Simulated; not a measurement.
# Timings for MoRu14: LDA, r²SCAN and more

The system is a supercell of composition MoRu14. A run at the r²SCAN level (15 atoms, 4×4×2 k mesh) needed 29 s, on one NVIDIA H100 GPU and 2 threads of an AMD EPYC 7R13 (Zen 3). Every run below took under a minute.

Cell: 15 atoms, edges of 5.445, 5.445 and 8.574 Å, angles of 90°, 90° and 120°, 14.68 Å³ per atom. Single points with forces, run with an electronic-structure code. Settings: a 4×4×2 k mesh; no spin polarisation. Hardware for each run: one NVIDIA H100 GPU and 2 threads of an AMD EPYC 7R13 (Zen 3).

| Method | Basis | Gap (eV) | Largest force (eV/Å) | Wall time |
| --- | --- | --- | --- | --- |
| LDA | PAW (an earlier set), 420 eV | none | 0.161 | 17 s |
| PBEsol | PAW (an earlier set), 420 eV | none | 0.108 | 16 s |
| r²SCAN | PAW (an earlier set), 500 eV | none | 0.066 | 29 s |

No ratio to LDA is drawn for r²SCAN, since the runs differ in settings.

Times are wall-clock times, each measured once on a shared host, where other jobs can slow it. Other jobs may have used the GPU too. The times of the program are those of a development build of December 2026. The results hold for the settings shown, and need not be converged.
